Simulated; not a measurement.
# C4H4CuN3S: results and run times by method

C4H4CuN3S has 13 atoms, and is taken here with a charge of +1 and with spin multiplicity 2. A run at the PBE0-D4/def2-TZVP level (323 basis functions) finished in 16 s, on 4 threads of an AMD EPYC 9B45 (Zen 5).

Neighbour distances include: Cu–N 1.81 Å, Cu–C 1.86 Å, C–S 1.61 Å, C–N 1.20 to 1.39 Å. Single points, run with an electronic-structure code. Settings: def2-TZVP (323 functions); unrestricted; no search from other starts. Each one ran with 4 threads of an AMD EPYC 9B45 (Zen 5).
- PBE-D4 (started from an earlier run): 7.5 s; energy −2356.96509 hartree
- LC-ωPBE (started from an earlier run): 10 s; energy −2357.15683 hartree
- PBE0-D4: 16 s; energy −2356.97666 hartree

No ratio to PBE-D4 is drawn for LC-ωPBE or PBE0-D4, because of different settings or a start from an earlier run.

The PBE0-D4 run was launched with `dft run in.yaml --threads 4 --pin off --events-out ev --progress --plain --max-ram 4787MiB`.

Times are wall-clock times, each measured once on a shared host, where other jobs can slow it. The times of the program are those of a development build of December 2026. The results hold for the settings shown, and need not be converged.
